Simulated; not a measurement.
What r²SCAN and CCSD(T) cost for C3H9BOSi

C3H9BOSi (SMILES BO[SiH2]C1CC1) has 15 atoms, and is taken here as neutral and with spin multiplicity 1. A run at the CCSD(T)/def2-SVP level (133 basis functions) took 14 s, on 4 threads of an Arm Neoverse V2.

Neighbour distances include: Si–O 1.69 Å, Si–C 1.85 Å, B–O 1.35 Å, C–C 1.50 to 1.52 Å. Single points, run with an electronic-structure code. Hardware for each run: 4 threads of an Arm Neoverse V2.

Method   Basis                       Energy (hartree)  Correlation energy (hartree)  Wall time  Notes
MP2      def2-TZVPP (323 functions)  −508.43764        −0.96415                      6.0 s      10 frozen orbitals
CCSD(T)  def2-SVP (133 functions)    −507.99165        −0.87108                      14 s       10 frozen orbitals

No ratio is drawn from the two times, since the runs differ in settings.

Another geometry was used too. Neighbour distances include: Si–O 1.62 Å, Si–C 1.89 Å, B–O 1.31 Å, C–C 1.49 to 1.51 Å. Single point, computed with an electronic-structure code. Settings: def2-SVP (133 functions); no search from other starts. r²SCAN-D4 took 1.4 s on 4 threads of an Arm Neoverse V2. Result: energy −508.91856 hartree.

The CCSD(T)/def2-SVP run was launched with:
    dft run input.yaml --threads 4 --pin off --max-ram 7830MiB --events-out events.jsonl --progress --plain --runs-dir runs

Each time is the wall time of a single run on a shared host, where other jobs can slow it. The times of the program are those of a development build of December 2026. Unless noted, its times include a search for a lower state from other starts. Results belong to these settings; their convergence is not shown here.
